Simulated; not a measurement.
# What PBE and CCSD(T) cost for BSi2H4

BSi2H4 has 7 atoms, and is taken here as neutral and with spin multiplicity 2. A run at the CCSD(T)/def2-TZVPP level (171 basis functions) took 52 s, on 2 threads of an Arm Neoverse V2.

Neighbour distances: Si–Si 2.24 Å, B–Si 1.91 to 2.06 Å, Si–H 1.49 Å, B–H 1.19 Å. Single points, computed with an electronic-structure code. Settings: def2-TZVPP (171 functions); unrestricted. Each run used 2 threads of an Arm Neoverse V2.
- PBE-D4: 3.5 s; energy −605.80399 hartree
- r²SCAN-D4: 8.5 s; energy −606.07302 hartree
- B3LYP-D4: 4.5 s; energy −606.19578 hartree
- PBE0-D4: 4.9 s; energy −605.86456 hartree
- ωB97M-V: 16 s; energy −606.06798 hartree
- CCSD(T) (11 frozen orbitals): 52 s; energy −605.16601 hartree, correlation energy −0.38679 hartree

No ratio to PBE-D4 is drawn for the higher levels, because of different settings or searches for a lower state.

The CCSD(T) run was launched with `dft run in.yaml --threads 2 --pin off --events-out ev --progress --plain --max-ram 4352MiB`.

Times are wall-clock times, each measured once on a shared host, where other jobs can slow it. The times of the program are those of a development build of December 2026. Unless noted, its times include a search for a lower state from other starts. Results belong to these settings; their convergence is not shown here.
